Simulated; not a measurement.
Timings for C8La: PBE, PBE0 and more

C8La has 9 atoms, and is taken here with a charge of −1 and with spin multiplicity 1. A run at the PBE0-D4/def2-TZVPD level (339 basis functions) finished in 9.5 s, on 4 threads of an Arm Neoverse V2.

Neighbour distances: La–C 2.48 to 3.13 Å, C–C 1.24 to 1.36 Å. Single points, computed with an electronic-structure code. Settings: def2-TZVPD (339 functions); no search from other starts; core potential. Each run used 4 threads of an Arm Neoverse V2.

Method     Energy (hartree)  HOMO–LUMO gap (eV)  Wall time  Notes
PBE-D4     −335.94165        0.26                6.5 s      started from an earlier run
r²SCAN-D4  −336.11828        0.34                12 s       started from an earlier run
PBE0-D4    −335.89861        1.21                9.5 s

No ratio to PBE-D4 is drawn for r²SCAN-D4 or PBE0-D4, because of different settings or a start from an earlier run. The highest filled level lies above zero in at least one run, where the extra charge is then held only by the finite basis.

The PBE0-D4 run was launched with:
    dft run in.yaml --threads 4 --pin off --events-out ev --progress --plain --max-ram 4787MiB

Times are wall-clock times, each measured once on a shared host, where other jobs can slow it. The program was a development build of December 2026, and later builds may differ in speed. The results hold for the settings shown, and need not be converged.
